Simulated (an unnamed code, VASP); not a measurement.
# The cost of calculations on KCl

The system is a slab of composition KCl. A run at the HSE06 level (2 atoms, 6×6×1 k mesh) took 34 s in the unnamed code, on one NVIDIA H100 GPU and 2 threads of an AMD EPYC 7R13 (Zen 3).

Cell: 2 atoms, edges of 5.153, 5.153 and 24.600 Å, angles of 90°, 90° and 120°. Single points with forces, stress and bands on a path, run with the unnamed code. Settings: a 6×6×1 k mesh; no spin polarisation.

| Method | Basis | Gap (eV) | Largest force (eV/Å) | Wall time | Hardware | Notes |
| --- | --- | --- | --- | --- | --- | --- |
| PBE | PAW, 420 eV | 4.77 | 0.005 | 5.9 s | 2 threads, AMD EPYC 7R13 (Zen 3) | also fields on a grid |
| r²SCAN | PAW, 500 eV | 5.61 | 0.005 | 9.6 s | 2 threads, AMD EPYC 7R13 (Zen 3) |  |
| HSE06 | PAW, 420 eV | 5.94 | 0.005 | 34 s | 1 × NVIDIA H100 + 2 threads, AMD EPYC 7R13 (Zen 3) | also fields on a grid |
| PBE0 | PAW, 420 eV | 6.65 | 0.005 | 49 s | 1 × NVIDIA H100 + 2 threads, AMD EPYC 7R13 (Zen 3) |  |
| r²SCANh | PAW, 500 eV | 6.23 | 0.005 | 35 s | 1 × NVIDIA H100 + 2 threads, AMD EPYC 7R13 (Zen 3) |  |

No ratio to PBE is drawn for the higher levels, since the runs differ in hardware or settings. From PBE to HSE06 the gap goes from 4.77 to 5.94 eV.

The starting cell is the same as above. Relaxations of the atoms and part of the cell, run with the unnamed code. Further output: fields on a grid. Settings: plane waves to 420 eV with PAW; a 6×6×1 k mesh; no spin polarisation. Hardware for each run: one NVIDIA H100 GPU and 2 threads of an AMD EPYC 7R13 (Zen 3).

| Method | Gap (eV) | Wall time |
| --- | --- | --- |
| PBEsol | 4.95 | 27 s |
| HSE06 | 5.95 | 2.0 min |

No cost ratio is given, because of possibly different numbers of steps. The gap is 1.00 eV wider with HSE06 than with PBEsol.

The cell is the same as at the start above. Single points with forces, stress and fields on a grid, run with VASP 6.6.1. Settings: a 6×6×1 k mesh; no spin polarisation.

| Method | Basis | Gap (eV) | Largest force (eV/Å) | Hardware |
| --- | --- | --- | --- | --- |
| PBE | PAW (Cl, K_sv), 400 eV | 4.77 | 0.004 | 1 MPI rank, AMD EPYC (Zen 5) |
| r²SCAN | PAW (Cl, K_sv), 440 eV | 5.61 | 0.005 | 1 MPI rank, AMD EPYC (Zen 5) |
| HSE06 | PAW (Cl, K_sv), 400 eV | 5.94 | 0.005 | 1 MPI rank, Intel Xeon |

The gap is 1.17 eV wider with HSE06 than with PBE.

Each step of the HSE06 (VASP) run was launched with `mpirun -np 1 vasp_std > vasp.out`.

Times are wall-clock times, each measured once on a host shared with other jobs, which makes it rough. Other jobs may have used the GPU too. The unnamed code was a development build of December 2026, and later builds may differ in speed. Gaps lie between the cell's highest filled and lowest empty level on the k mesh. The results hold for the settings shown, and need not be converged.
